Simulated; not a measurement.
# How long does HSE06 take for Si54HO108?

The system is a supercell of composition Si54HO108. A run at the HSE06 level (163 atoms, 1×1×1 shifted k mesh) needed 4.1 min, on one NVIDIA GB300 GPU and 8 threads of an Arm Neoverse V2. Every run below took under five minutes.

Cell: 163 atoms, edges of 14.852, 14.852 and 10.886 Å, angles of 90°, 90° and 120°, 12.76 Å³ per atom. Single point with forces, populations and analysis of states, computed with an electronic-structure code. Settings: plane waves to 420 eV with PAW; a 1×1×1 shifted k mesh; spin-polarised; symmetry off. HSE06 took 4.1 min on one NVIDIA GB300 GPU and 8 threads of an Arm Neoverse V2. Result: gap 2.90 eV, largest force 0.865 eV/Å, net moment 1.00 μB.

The forces show that the atoms are well away from equilibrium.

Starting cell: 163 atoms, edges of 14.852, 14.852 and 10.886 Å, angles of 90°, 90° and 120°, 12.76 Å³ per atom. Its atoms' positions may differ from those above. Relaxation of the atoms, computed with an electronic-structure code. Further output: populations. Settings: plane waves to 420 eV with PAW; a 1×1×1 shifted k mesh; spin-polarised; symmetry off. PBEsol took 2.5 min on one NVIDIA GB300 GPU and 8 threads of an Arm Neoverse V2. Result: gap 1.41 eV, net moment 1.00 μB.

The HSE06 run was launched with `dft run in.yaml --threads 8 --pin off --max-ram 118750MiB --runs-dir r --events-out ev --progress --plain --backend cuda --devices 0,`.

Each time is the wall time of a single run on a host shared with other jobs, which makes it rough. Other jobs may have used the GPU too. The times of the program are those of a development build of December 2026. With spin, its times can include a search for a lower state. Gaps lie between the cell's highest filled and lowest empty level on the k mesh. The results hold for the settings shown, and need not be converged.
